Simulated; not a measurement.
# The cost of calculations on GeSi2F8

GeSi2F8 (SMILES F[Si](F)(F)[Ge]([F])([F])[Si](F)(F)F) has 11 atoms, and is taken here as neutral and with spin multiplicity 3, which need not be its ground state. A run at the ωB97M-V/aug-cc-pVDZ level (274 basis functions) needed 39 s, on one NVIDIA H100 GPU and 4 threads of an AMD EPYC 7R13 (Zen 3). Every run below took under a minute.

Neighbour distances: Ge–Si 2.36 to 2.47 Å, Ge–F 1.61 to 1.88 Å, Si–F 1.45 to 1.67 Å. The geometry need not be a minimum. Single point with forces, run with an electronic-structure code. Settings: aug-cc-pVDZ (274 functions); unrestricted. ωB97M-V took 39 s on one NVIDIA H100 GPU and 4 threads of an AMD EPYC 7R13 (Zen 3). Result: energy −3454.67603 hartree, dipole 3.23 D.

Another geometry was used too. Neighbour distances: Ge–Si 2.35 to 2.55 Å, Ge–F 1.55 to 1.93 Å, Si–F 1.34 to 1.74 Å. The geometry need not be a minimum. Single point with forces, computed with an electronic-structure code. Settings: STO-3G (76 functions); unrestricted. BHLYP took 3.4 s on 4 threads of an AMD EPYC 7R13 (Zen 3). Result: energy −3412.14698 hartree, dipole 1.63 D.

The ωB97M-V/aug-cc-pVDZ run was launched with `dft run in.yaml --threads 4 --pin off --events-out ev --progress --plain --max-ram 66560MiB --backend cuda --devices 0, --max-vram 37GiB`.

Each time is the wall time of a single run on a shared host, where other jobs can slow it. Other jobs may have used the GPU too. The program was a development build of December 2026, and later builds may differ in speed. Unless noted, its times include a search for a lower state from other starts. The results hold for the settings shown, and need not be converged.
